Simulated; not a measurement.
# The cost of calculations on C3H9MgNO

C3H9MgNO has 15 atoms, and is taken here as neutral and with spin multiplicity 1. A run at the CCSD(T)/def2-SVP level (133 basis functions) took 55 s, on 2 threads of an Arm Neoverse V1. Every run below took under a minute.

Neighbour distances include: Mg–O 1.88 Å, Mg–N 2.18 Å, C–O 1.31 Å, C–C 1.36 to 1.50 Å. Single points, computed with an electronic-structure code. Each one ran with 2 threads of an Arm Neoverse V1.
- MP2 (def2-TZVPP, 313 functions; 6 frozen orbitals): 13 s; energy −449.09122 hartree, correlation energy −1.18245 hartree
- CCSD(T) (def2-SVP, 133 functions; 6 frozen orbitals): 55 s; energy −448.46609 hartree, correlation energy −0.91337 hartree

No ratio is drawn from the two times, since the runs differ in settings.

Another geometry was used too. Neighbour distances include: Mg–O 1.73 Å, Mg–N 2.20 Å, C–O 1.32 Å, C–C 1.33 to 1.51 Å. Single point, run with an electronic-structure code. Settings: def2-SVP (133 functions); no search from other starts. r²SCAN-D4 took 3.3 s on 2 threads of an Arm Neoverse V1. Result: energy −449.39046 hartree, HOMO–LUMO gap 4.29 eV.

The CCSD(T)/def2-SVP run was launched with `dft run input.yaml --threads 2 --pin off --max-ram 6090MiB --events-out events.jsonl --progress --plain --runs-dir runs`.

Times are wall-clock times, each measured once on a shared host, where other jobs can slow it. The times of the program are those of a development build of December 2026. Unless noted, its times include a search for a lower state from other starts. The results hold for the settings shown, and need not be converged.
